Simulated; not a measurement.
How long does CCSD(T) take for BH3OI?

BH3OI has 6 atoms, and is taken here with a charge of +1 and with spin multiplicity 1. A run at the CCSD(T)/def2-TZVPP level (154 basis functions) needed 41 s, on 2 threads of an Arm Neoverse V1.

Neighbour distances: O–I 2.07 Å, B–O 1.42 Å, O–H 0.97 Å, B–H 1.18 Å. Single points, computed with an electronic-structure code. Settings: def2-TZVPP (154 functions); core potential. Each run used 2 threads of an Arm Neoverse V1.

Method     Energy (hartree)  Correlation energy (hartree)  HOMO–LUMO gap (eV)  Wall time  Notes
PBE-D4     −399.16555        –                             –                   1.6 s
r²SCAN-D4  −399.35731        –                             –                   2.8 s
B3LYP-D4   −399.41294        –                             –                   2.0 s
PBE0-D4    −399.19564        –                             3.83                1.9 s
ωB97M-V    −399.24532        –                             –                   7.0 s
CCSD(T)    −398.53717        −0.83479                      –                   41 s       6 frozen orbitals

At the same numerical settings on the same kind of machine, r²SCAN-D4 took about 1.8 times as long as PBE-D4, ωB97M-V about 4.5 times and CCSD(T) about 26 times.

The CCSD(T) run was launched with:
    dft run in.yaml --threads 2 --pin off --events-out ev --progress --plain --max-ram 4352MiB

Each time is the wall time of a single run on a host shared with other jobs, which makes it rough. The times of the program are those of a development build of December 2026. Unless noted, its times include a search for a lower state from other starts. Results belong to these settings; their convergence is not shown here.
